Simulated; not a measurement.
Timings for ZnSiH5OCl: revPBE and B3LYP

ZnSiH5OCl has 9 atoms, and is taken here as neutral and with spin multiplicity 1. A geometry optimisation at the B3LYP-D4/def2-SVP level (106 basis functions) finished in 25 s, on 2 threads of an AMD EPYC 9R45 (Zen 5).

Neighbour distances at the start include: Zn–Si 2.34 Å, Zn–O 1.79 Å, Cl–H 1.34 Å, Si–H 1.49 to 1.51 Å. No bond of normal length joins ZnSiH4O and HCl, which come within 1.82 Å. Geometry optimisation, computed with an electronic-structure code. Settings: def2-SVP (106 functions). B3LYP-D4 took 25 s on 2 threads of an AMD EPYC 9R45 (Zen 5). Result: energy −2606.87209 hartree, dipole 1.32 D.

Neighbour distances at the start include: Zn–Si 2.33 Å, Zn–O 1.80 Å, Cl–H 1.32 Å, Si–H 1.51 to 1.52 Å. No bond of normal length joins ZnSiH4O and HCl, which come within 1.88 Å. Geometry optimisation, computed with an electronic-structure code. Settings: def2-SVP (106 functions). revPBE-D4 took 31 s on 2 threads of an Arm Neoverse V2. Result: energy −2606.49489 hartree, dipole 2.00 D.

The B3LYP-D4 run was launched with:
    dft run input.yaml --threads 2 --pin off --max-ram 3072MiB --backend cpu --events-out ev --progress --plain --runs-dir out

Times are wall-clock times, each measured once on a shared host, where other jobs can slow it. The program was a development build of December 2026, and later builds may differ in speed. Unless noted, its times include a search for a lower state from other starts. Results belong to these settings; their convergence is not shown here.
